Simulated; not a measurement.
# The cost of calculations on SiNHSe2

SiNHSe2 (SMILES [Se]=[Si]1N[Se]1) has 5 atoms, and is taken here as neutral and with spin multiplicity 1. A run at the CCSD(T)/def2-SVP level (101 basis functions) finished in 32 s, on 1 thread of an Intel Xeon at 2.5 GHz (Skylake/Cascade Lake). Every run below took under a minute.

Neighbour distances: Si–Se 2.08 to 2.22 Å, N–Se 2.09 Å, Si–N 1.72 Å, N–H 1.02 Å. Single points, run with an electronic-structure code. Each run used 1 thread of an Intel Xeon at 2.5 GHz (Skylake/Cascade Lake).
- PBE0 (def2-TZVPD, 203 functions; also forces): 32 s; energy −5147.25922 hartree, HOMO–LUMO gap 4.22 eV, dipole 1.93 D
- MP2 (def2-TZVPP, 183 functions; 24 frozen orbitals): 28 s; energy −5144.54100 hartree, correlation energy −0.84886 hartree
- CCSD(T) (def2-SVP, 101 functions; 24 frozen orbitals): 32 s; energy −5143.67065 hartree, correlation energy −0.75333 hartree

No ratio to PBE0/def2-TZVPD is drawn for MP2/def2-TZVPP or CCSD(T)/def2-SVP, since the runs differ in settings.

Another geometry was used too. Neighbour distances: Si–Se 2.11 to 2.27 Å, N–Se 2.05 Å, Si–N 1.70 Å, N–H 1.01 Å. Single point, run with an electronic-structure code. Settings: def2-SVP (101 functions); no search from other starts. r²SCAN-D4 took 4.5 s on 1 thread of an Intel Xeon at 2.5 GHz (Skylake/Cascade Lake). Result: energy −5147.18378 hartree.

The CCSD(T)/def2-SVP run was launched with `dft run input.yaml --threads 1 --pin off --max-ram 2610MiB --events-out events.jsonl --progress --plain --runs-dir runs`.

Each time is the wall time of a single run on a shared host, where other jobs can slow it. The times of the program are those of a development build of December 2026. Unless noted, its times include a search for a lower state from other starts. The results hold for the settings shown, and need not be converged.
